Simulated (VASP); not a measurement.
# Ti4Al4: results and run times by method

The system is an interface cell of composition Ti4Al4. A run at the r²SCAN+rVV10 level (8 atoms, 15×15×1 k mesh) took 21 min in VASP, with 1 MPI rank on an AMD EPYC (Zen 5).

Cell: 8 atoms, edges of 2.908, 2.908 and 22.835 Å, angles of 90°, 59.4° and 120°. Single point with forces and stress, run with VASP 6.6.1. Settings: plane waves to 520 eV with PAW (Al, Ti_sv); a 12×12×2 k mesh; no spin polarisation. PBE took 7.2 min with 1 MPI rank on an AMD EPYC 9R45 (Zen 5). Result: no gap, largest force 0.006 eV/Å.

Another structure of this composition: 8 atoms, edges of 2.924, 2.924 and 28.447 Å, angles of 90°, 90° and 120°. Single point with forces, stress and fields on a grid, computed with VASP 6.6.1. Settings: plane waves to 440 eV with PAW (Al, Ti_sv); a 15×15×1 k mesh; no spin polarisation. r²SCAN+rVV10 took 21 min with 1 MPI rank on an AMD EPYC (Zen 5). Result: no gap, largest force 0.070 eV/Å.

The time of r²SCAN+rVV10 includes a first step with PBE, which took 5.1 min.

Each step of the r²SCAN+rVV10 run was launched with `mpirun -np 1 vasp_std > vasp.out`.

Times are wall-clock times, each measured once on a host shared with other jobs, which makes it rough. Results belong to these settings; their convergence is not shown here.
